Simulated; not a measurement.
# C4H16N4Nb at 3 levels of theory: results, times and hardware

C4H16N4Nb has 25 atoms, and is taken here with a charge of +1 and with spin multiplicity 3, which need not be its ground state. A run at the PBE0-D4/def2-TZVP level (384 basis functions) took 2.5 min, on 4 threads of an Arm Neoverse V2.

Neighbour distances: Nb–N 2.00 Å, C–N 1.45 Å, N–H 1.02 Å, C–H 1.10 to 1.11 Å. Single points, run with an electronic-structure code. Settings: def2-TZVP (384 functions); unrestricted; no search from other starts; core potential. Each one ran with 4 threads of an Arm Neoverse V2.

| Method | Energy (hartree) | Wall time | Notes |
| --- | --- | --- | --- |
| PBE-D4 | −437.56278 | 14 s | started from an earlier run |
| BHLYP-D4 | −437.65150 | 2.7 min | started from an earlier run |
| PBE0-D4 | −437.53910 | 2.5 min |  |

No ratio to PBE-D4 is drawn for BHLYP-D4 or PBE0-D4, because of different settings or a start from an earlier run.

The PBE0-D4 run was launched with `dft run in.yaml --threads 4 --pin off --events-out ev --progress --plain --max-ram 6963MiB`.

Each time is the wall time of a single run on a shared host, where other jobs can slow it. The times of the program are those of a development build of December 2026. Results belong to these settings; their convergence is not shown here.
